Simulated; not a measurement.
# What HF and r²SCAN cost for AlSiHSO2

AlSiHSO2 (SMILES [OH][Al]1[O][Si]1=S) has 6 atoms, and is taken here as neutral and with spin multiplicity 1. A run at the r²SCAN-D4/def2-SVP level (87 basis functions) took 6.0 s, on 1 thread of an AMD EPYC (Zen 3). Every run below took under ten seconds.

Neighbour distances include: Si–S 2.00 Å, Al–Si 2.35 Å, Si–O 1.63 Å, Al–O 1.64 to 1.83 Å. Single points, computed with an electronic-structure code. Each one ran with 1 thread of an AMD EPYC (Zen 3).

| Method | Basis | Energy (hartree) | Wall time | Notes |
| --- | --- | --- | --- | --- |
| r²SCAN-D4 | def2-SVP (87 functions) | −1080.72712 | 6.0 s | no search from other starts |
| HF | STO-3G (38 functions) | −1065.97874 | 1.2 s |  |

No ratio is drawn from the two times, since the runs differ in settings.

The r²SCAN-D4/def2-SVP run was launched with `dft run input.yaml --threads 1 --pin off --max-ram 2610MiB --events-out events.jsonl --progress --plain --runs-dir runs`.

Times are wall-clock times, each measured once on a shared host, where other jobs can slow it. The program was a development build of December 2026, and later builds may differ in speed. Unless noted, its times include a search for a lower state from other starts. The results hold for the settings shown, and need not be converged.
